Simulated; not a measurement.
C2H5NO2 at 11 levels of theory: results, times and hardware

C2H5NO2 (SMILES NC=C(O)O) has 10 atoms, and is taken here as neutral and with spin multiplicity 1. A run at the CCSD(T)/def2-TZVPP level (225 basis functions) took 1.7 min, on 4 threads of an Arm Neoverse V1. Every run below took under five minutes.

Neighbour distances include: C–O 1.33 to 1.34 Å, C–N 1.43 Å, C–C 1.34 Å, O–H 0.96 to 0.98 Å. Single points, computed with an electronic-structure code. Each run used 4 threads of an Arm Neoverse V1.

Method     Basis                       Energy (hartree)  Correlation energy (hartree)  HOMO–LUMO gap (eV)  Dipole (D)  Wall time  Notes
LDA        def2-TZVPP (225 functions)  −282.29211        –                             4.96                –           1.0 s
revPBE-D4  def2-TZVPP (225 functions)  −284.45788        –                             4.88                –           1.6 s
B97M-V     def2-TZVPP (225 functions)  −284.46605        –                             5.40                –           6.0 s
r²SCAN-D4  def2-TZVPP (225 functions)  −284.37409        –                             5.87                2.99        3.7 s      also forces
BHLYP-D4   def2-TZVPP (225 functions)  −284.36938        –                             8.66                –           2.0 s
HSE06-D4   def2-TZVPP (225 functions)  −284.19933        –                             6.19                –           2.1 s
PBE0-D4    def2-TZVPP (225 functions)  −284.21342        –                             6.96                –           1.9 s
PBE-QIDH   def2-TZVPP (225 functions)  −284.16463        –                             –                   –           3.8 s      5 frozen orbitals
MP2        def2-QZVPP (435 functions)  −284.01612        −1.08580                      –                   –           16 s       5 frozen orbitals
RPA@PBE    def2-TZVPP (225 functions)  −284.42968        −1.56758                      –                   –           4.1 s      5 frozen orbitals
CCSD(T)    def2-TZVPP (225 functions)  −283.98918        −1.07190                      –                   –           1.7 min    5 frozen orbitals

With matching settings and hardware, PBE-QIDH/def2-TZVPP took about 3.8 times as long as LDA/def2-TZVPP, RPA@PBE/def2-TZVPP about 4.1 times and CCSD(T)/def2-TZVPP about 100 times. No ratio to LDA/def2-TZVPP is drawn for r²SCAN-D4/def2-TZVPP or MP2/def2-QZVPP, since the runs differ in settings.

The CCSD(T)/def2-TZVPP run was launched with:
    dft run in.yaml --threads 4 --pin off --events-out ev --progress --plain --max-ram 10444MiB

Each time is the wall time of a single run on a host shared with other jobs, which makes it rough. The times of the program are those of a development build of December 2026. Unless noted, its times include a search for a lower state from other starts. The results hold for the settings shown, and need not be converged.
